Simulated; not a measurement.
# CH10BrNSi3: results and run times by method

CH10BrNSi3 (SMILES C[SiH](Br)N([SiH3])[SiH3]) has 16 atoms, and is taken here as neutral and with spin multiplicity 1. A run at the CCSD(T)/def2-SVP level (164 basis functions) finished in 48 s, on 4 threads of an Arm Neoverse V1. Every run below took under a minute.

Neighbour distances include: Si–Br 2.25 Å, Si–N 1.74 to 1.77 Å, Si–C 1.86 Å, Si–H 1.49 Å. Single points, computed with an electronic-structure code. Each run used 4 threads of an Arm Neoverse V1.

| Method | Basis | Energy (hartree) | Correlation energy (hartree) | Wall time | Notes |
| --- | --- | --- | --- | --- | --- |
| MP2 | def2-TZVPP (376 functions) | −3538.61169 | −1.04042 | 14 s | 26 frozen orbitals |
| CCSD(T) | def2-SVP (164 functions) | −3537.77231 | −0.94261 | 48 s | 26 frozen orbitals |

No cost ratio is given, since the runs differ in settings.

Another geometry was used too. Neighbour distances include: Si–Br 2.22 Å, Si–N 1.73 to 1.75 Å, Si–C 1.88 Å, Si–H 1.45 to 1.47 Å. Single point, run with an electronic-structure code. Settings: def2-SVP (164 functions); no search from other starts. r²SCAN-D4 took 2.9 s on 4 threads of an Arm Neoverse V1. Result: energy −3540.82495 hartree.

The CCSD(T)/def2-SVP run was launched with `dft run input.yaml --threads 4 --pin off --max-ram 7830MiB --events-out events.jsonl --progress --plain --runs-dir runs`.

Times are wall-clock times, each measured once on a shared host, where other jobs can slow it. The times of the program are those of a development build of December 2026. Unless noted, its times include a search for a lower state from other starts. The results hold for the settings shown, and need not be converged.
